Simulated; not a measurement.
# Timings for Na31MoF32: PBEsol and HSE06

The system is a supercell of composition Na31MoF32. A run at the HSE06 level (64 atoms, 1×1×1 shifted k mesh) needed 27 s, on one NVIDIA GB200 GPU and 8 threads of an Arm Neoverse V2.

Cell: 64 atoms, edges of 9.260 Å, angles of 90°, 12.41 Å³ per atom. Single point with forces, populations and analysis of states, run with an electronic-structure code. Settings: plane waves to 420 eV with PAW; a 1×1×1 shifted k mesh; spin-polarised; symmetry off. HSE06 took 27 s on one NVIDIA GB200 GPU and 8 threads of an Arm Neoverse V2. Result: gap 1.25 eV, largest force 0.546 eV/Å, net moment 1.00 μB.

The forces show that the atoms are well away from equilibrium.

Starting cell: 64 atoms, edges of 9.260 Å, angles of 90°, 12.41 Å³ per atom. Its atoms' positions may differ from those above. Relaxation of the atoms, run with an electronic-structure code. Further output: populations. Settings: plane waves to 420 eV with PAW; a 1×1×1 shifted k mesh; spin-polarised; symmetry off. PBEsol took 8.7 s on one NVIDIA GB200 GPU and 8 threads of an Arm Neoverse V2. Result: gap 0.19 eV, net moment 1.00 μB.

The HSE06 run was launched with `dft run in.yaml --threads 8 --pin off --max-ram 118750MiB --runs-dir r --events-out ev --progress --plain --backend cuda --devices 0, --max-vram 170GiB`.

Each time is the wall time of a single run on a host shared with other jobs, which makes it rough. Other jobs may have used the GPU too. The program was a development build of December 2026, and later builds may differ in speed. With spin, its times can include a search for a lower state. Gaps lie between the cell's highest filled and lowest empty level on the k mesh. Results belong to these settings; their convergence is not shown here.
